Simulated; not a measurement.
# The cost of calculations on Ba2Nb2SiN2

The system is a crystal of composition Ba2Nb2SiN2. A run at the r²SCAN level (7 atoms, 12×12×4 k mesh) took 80 s, on 1 thread of an Arm Neoverse V1. Every run below took under five minutes.

Cell: 7 atoms, space group P-3m1, edges of 4.395, 4.395 and 12.281 Å, angles of 90°, 90° and 120°, 29.35 Å³ per atom. Single points with forces and stress, computed with an electronic-structure code. Settings: no spin polarisation. Hardware for each run: 1 thread of an Arm Neoverse V1.

| Method | Basis | k mesh | Gap (eV) | Pressure (GPa) | Largest force (eV/Å) | Wall time |
| --- | --- | --- | --- | --- | --- | --- |
| PBE | PAW, 420 eV | 6×6×2 | none | 0.0 | 0.025 | 7.8 s |
| r²SCAN | PAW, 500 eV | 12×12×4 | none | −0.4 | 0.223 | 80 s |

No cost ratio is given, since the runs differ in settings.

The r²SCAN run was launched with `dft run input.yaml --threads 1 --pin off --max-ram 2560MiB --backend cpu --events-out ev --progress --plain --runs-dir out`.

Times are wall-clock times, each measured once on a host shared with other jobs, which makes it rough. The times of the program are those of a development build of December 2026. The results hold for the settings shown, and need not be converged.
